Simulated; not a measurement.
# How long does PBE-QIDH take for C10H12CuF6O6?

C10H12CuF6O6 has 35 atoms, and is taken here with a charge of −1 and with spin multiplicity 1. A run at the PBE-QIDH/def2-TZVP level (799 basis functions) took 9.5 s, on one NVIDIA H100 GPU and 2 threads of an AMD EPYC 7R13 (Zen 3), building on an earlier run. Every run below took under ten seconds.

Neighbour distances include: Cu–O 1.97 to 2.21 Å, C–F 1.35 Å, C–O 1.27 to 1.28 Å, C–C 1.40 to 1.55 Å. No bond of normal length joins C10H10CuF6O5 and H2O, which come within 1.60 Å. Single points, computed with an electronic-structure code. Settings: def2-TZVP (799 functions); no search from other starts; density fitting. Hardware for each run: one NVIDIA H100 GPU and 2 threads of an AMD EPYC 7R13 (Zen 3).

| Method | Energy (hartree) | HOMO–LUMO gap (eV) | Wall time | Notes |
| --- | --- | --- | --- | --- |
| PBE-D4 | −3078.29957 | 0.24 | 7.5 s | started from an earlier run |
| PBE0-D4 | −3078.27781 | 2.21 | 7.5 s |  |
| PBE-QIDH | −3077.74418 | – | 9.5 s | 31 frozen orbitals; started from an earlier run |

No ratio to PBE-D4 is drawn for PBE0-D4 or PBE-QIDH, because of different settings or a start from an earlier run. The highest filled level lies above zero in at least one run, where the extra charge is then held only by the finite basis.

The PBE-QIDH run was launched with `dft run in.yaml --threads 2 --pin off --events-out ev --progress --plain --max-ram 32768MiB --backend cuda --devices 0, --max-vram 18GiB`.

Times are wall-clock times, each measured once on a shared host, where other jobs can slow it. Other jobs may have used the GPU too. The times of the program are those of a development build of December 2026. The results hold for the settings shown, and need not be converged.
